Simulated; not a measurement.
# Timings for MgCd16Si16P32: PBEsol and HSE06

The system is a supercell of composition MgCd16Si16P32 with a charge of +2 per cell. A run at the HSE06 level (65 atoms, 1×1×1 shifted k mesh) needed 20 s, on one NVIDIA GB200 GPU and 8 threads of an Arm Neoverse V2. Every run below took under a minute.

Cell: 65 atoms, edges of 11.289, 11.289 and 10.501 Å, angles of 90°, 20.59 Å³ per atom. Single point with forces, populations and analysis of states, computed with an electronic-structure code. Settings: plane waves to 420 eV with PAW; a 1×1×1 shifted k mesh; no spin polarisation; symmetry off. HSE06 took 20 s on one NVIDIA GB200 GPU and 8 threads of an Arm Neoverse V2. Result: gap 2.47 eV, largest force 0.292 eV/Å.

Starting cell: 65 atoms, edges of 11.289, 11.289 and 10.501 Å, angles of 90°, 20.59 Å³ per atom. Its atoms' positions may differ from those above. Relaxation of the atoms, computed with an electronic-structure code. Further output: populations. Settings: plane waves to 420 eV with PAW; a 1×1×1 shifted k mesh; no spin polarisation; symmetry off. PBEsol took 4.7 s on one NVIDIA GB200 GPU and 8 threads of an Arm Neoverse V2. Result: gap 1.68 eV.

The HSE06 run was launched with `dft run in.yaml --threads 8 --pin off --max-ram 118750MiB --runs-dir r --events-out ev --progress --plain --backend cuda --devices 0, --max-vram 170GiB`.

Times are wall-clock times, each measured once on a shared host, where other jobs can slow it. Other jobs may have used the GPU too. The times of the program are those of a development build of December 2026. Gaps lie between the cell's highest filled and lowest empty level on the k mesh. The results hold for the settings shown, and need not be converged.
